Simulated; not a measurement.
# The cost of calculations on InF

The system is a crystal of composition InF. A run at the HSE06 level (4 atoms, 6×6×4 k mesh) took 20 min, on 1 thread of an Arm Neoverse V1.

Cell: 4 atoms, space group P4/nmm, edges of 4.084, 4.084 and 5.328 Å, angles of 90°, 22.22 Å³ per atom. Single points, computed with an electronic-structure code. Settings: no spin polarisation. Each one ran with 1 thread of an Arm Neoverse V1.
- PBE (plane waves to 420 eV with PAW; 8×8×6 mesh; started from an earlier run; also analysis of states): 6.8 s; gap 0.76 eV
- r²SCAN (plane waves to 500 eV with PAW; 8×8×6 mesh; also forces and stress): 17 s; gap 0.90 eV, pressure −2.4 GPa, largest force 0.264 eV/Å
- HSE06 (plane waves to 420 eV with PAW; 6×6×4 mesh; also forces, stress, bands on a path, DOS and populations): 20 min; gap 1.15 eV, pressure −1.2 GPa, largest force 0.181 eV/Å

No ratio to PBE is drawn for r²SCAN or HSE06, since the runs differ in settings.

The HSE06 run was launched with `dft run input.yaml --threads 1 --pin off --max-ram 2560MiB --backend cpu --events-out ev --progress --plain --runs-dir out`.

Each time is the wall time of a single run on a shared host, where other jobs can slow it. The times of the program are those of a development build of December 2026. Gaps are read on the k mesh, which can miss the band edges. Results belong to these settings; their convergence is not shown here.
